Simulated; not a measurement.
# What PBE and PBE0 cost for GeCl2F2

GeCl2F2 has 5 atoms, and is taken here as neutral and with spin multiplicity 3, which need not be its ground state. A run at the PBE0-D4/def2-TZVP level (184 basis functions) finished in 24 s, on 4 threads of an Arm Neoverse N1. Every run below took under a minute.

Neighbour distances: Ge–Cl 2.13 Å, Ge–F 1.73 Å. Single points, computed with an electronic-structure code. Settings: def2-TZVP (184 functions); unrestricted; no search from other starts. Each run used 4 threads of an Arm Neoverse N1.
- PBE-D4 (started from an earlier run): 8.0 s; energy −3196.30873 hartree
- r²SCAN-D4 (started from an earlier run): 29 s; energy −3197.02072 hartree
- PBE0-D4: 24 s; energy −3196.40945 hartree

No ratio to PBE-D4 is drawn for r²SCAN-D4 or PBE0-D4, because of different settings or a start from an earlier run.

The PBE0-D4 run was launched with `dft run in.yaml --threads 4 --pin off --events-out ev --progress --plain --max-ram 3916MiB`.

Each time is the wall time of a single run on a shared host, where other jobs can slow it. The program was a development build of December 2026, and later builds may differ in speed. Results belong to these settings; their convergence is not shown here.
